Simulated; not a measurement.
# The cost of calculations on V2S3

The system is a crystal of composition V2S3. A run at the r²SCAN level (5 atoms, 6×6×10 k mesh) took 80 s, on 1 thread of an Arm Neoverse V1.

Starting cell: 5 atoms, space group P6/mmm, edges of 4.614, 4.614 and 6.234 Å, angles of 90°, 90° and 120°, 22.99 Å³ per atom. Relaxation of cell and atoms, computed with an electronic-structure code. Further output: populations. Settings: plane waves to 420 eV with PAW; a 3×3×2 k mesh; spin-polarised. PBE took 32 s on 1 thread of an Arm Neoverse V1. Result: relaxed volume 21.08 Å³/atom, no gap.

Another cell: 5 atoms, space group P6/mmm, edges of 6.493, 6.493 and 3.044 Å, angles of 90°, 90° and 120°, 22.22 Å³ per atom. Single point with forces, stress and populations, run with an electronic-structure code. Settings: plane waves to 500 eV with PAW; a 6×6×10 k mesh; spin-polarised. r²SCAN took 80 s on 1 thread of an Arm Neoverse V1. Result: no gap, pressure 1.3 GPa, net moment 3.95 μB.

The r²SCAN run was launched with `dft run input.yaml --threads 1 --pin off --max-ram 2560MiB --backend cpu --events-out ev --progress --plain --runs-dir out`.

Each time is the wall time of a single run on a host shared with other jobs, which makes it rough. The program was a development build of December 2026, and later builds may differ in speed. With spin, its times can include a search for a lower state. The 3×3×2 mesh is coarse, and a denser one would cost more. Some runs may not have reached the lowest state. The results hold for the settings shown, and need not be converged.
